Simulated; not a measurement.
What PBE and CCSD(T) cost for Be4S4

Be4S4 has 8 atoms, and is taken here with a charge of −1 and with spin multiplicity 2. A run at the CCSD(T)/def2-SVPD level (156 basis functions) finished in 4.4 min, on 4 threads of an Arm Neoverse N1, building on an earlier run.

Neighbour distances: Be–S 1.90 to 2.23 Å, Be–Be 2.27 to 2.29 Å. Single points, run with an electronic-structure code. Settings: unrestricted; no search from other starts; started from an earlier run. Hardware for each run: 4 threads of an Arm Neoverse N1.

Method     Basis                       Energy (hartree)  Correlation energy (hartree)  Wall time  Notes
PBE-D4     def2-TZVPD (272 functions)  −1651.43688       –                             15 s       also forces
r²SCAN-D4  def2-TZVPD (272 functions)  −1652.09492       –                             30 s
HSE06-D4   def2-TZVPD (272 functions)  −1651.55158       –                             29 s
LC-ωPBE    def2-TZVPD (272 functions)  −1651.67683       –                             18 s
PBE0-D4    def2-TZVPD (272 functions)  −1651.58644       –                             30 s
MP2        def2-TZVPD (272 functions)  −1650.08169       −0.95965                      19 s       20 frozen orbitals
CCSD(T)    def2-SVPD (156 functions)   −1649.26917       −0.74711                      4.4 min    20 frozen orbitals

No ratio to PBE-D4/def2-TZVPD is drawn for the higher levels, since the runs differ in settings.

The CCSD(T)/def2-SVPD run was launched with:
    dft run in.yaml --threads 4 --pin off --events-out ev --progress --plain --max-ram 4787MiB

Each time is the wall time of a single run on a host shared with other jobs, which makes it rough. The times of the program are those of a development build of December 2026. The results hold for the settings shown, and need not be converged.
